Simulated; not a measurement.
# Mg5 at 9 levels of theory: results, times and hardware

Mg5 has 5 atoms, and is taken here with a charge of −1 and with spin multiplicity 2. A run at the CCSD(T)/def2-SVPD level (105 basis functions) finished in 72 s, on 4 threads of an Arm Neoverse V2, building on an earlier run. Every run below took under five minutes.

Neighbour distances: Mg–Mg 3.15 to 3.41 Å. Single points, run with an electronic-structure code. Settings: unrestricted; no search from other starts. Each one ran with 4 threads of an Arm Neoverse V2.

| Method | Basis | Energy (hartree) | Correlation energy (hartree) | Wall time | Notes |
| --- | --- | --- | --- | --- | --- |
| PBE | def2-TZVPD (175 functions) | −999.81068 | – | 3.7 s | started from an earlier run |
| r²SCAN | def2-TZVPD (175 functions) | −1000.26938 | – | 27 s | started from an earlier run |
| HF | def2-TZVPP (160 functions) | −998.02475 | – | 2.8 s | also forces |
| B3LYP | def2-TZVPD (175 functions) | −1000.50603 | – | 7.0 s | started from an earlier run |
| PBE0 | def2-TZVPD (175 functions) | −999.89112 | – | 11 s | started from an earlier run |
| r²SCAN0 | def2-TZVPD (175 functions) | −1000.24045 | – | 56 s | started from an earlier run |
| MP2 | def2-TZVPD (175 functions) | −999.00026 | −0.97165 | 6.5 s | 5 frozen orbitals; started from an earlier run |
| RPA@PBE | def2-TZVPD (175 functions) | −999.56523 | −1.57742 | 7.5 s | 5 frozen orbitals; started from an earlier run |
| CCSD(T) | def2-SVPD (105 functions) | −997.93196 | −0.25731 | 72 s | 5 frozen orbitals; started from an earlier run |

No ratio to PBE/def2-TZVPD is drawn for the higher levels, because of different settings or a start from an earlier run. The highest filled level lies above zero in at least one run, where the extra charge is then held only by the finite basis. ⟨S²⟩ of the unrestricted determinant reaches 2.22, against 0.75 for a pure spin state. The T1 diagnostic reaches 0.061, so coupled cluster is less dependable here than usual.

The CCSD(T)/def2-SVPD run was launched with `dft run in.yaml --threads 4 --pin off --events-out ev --progress --plain --max-ram 3916MiB`.

Times are wall-clock times, each measured once on a host shared with other jobs, which makes it rough. The program was a development build of December 2026, and later builds may differ in speed. The results hold for the settings shown, and need not be converged.
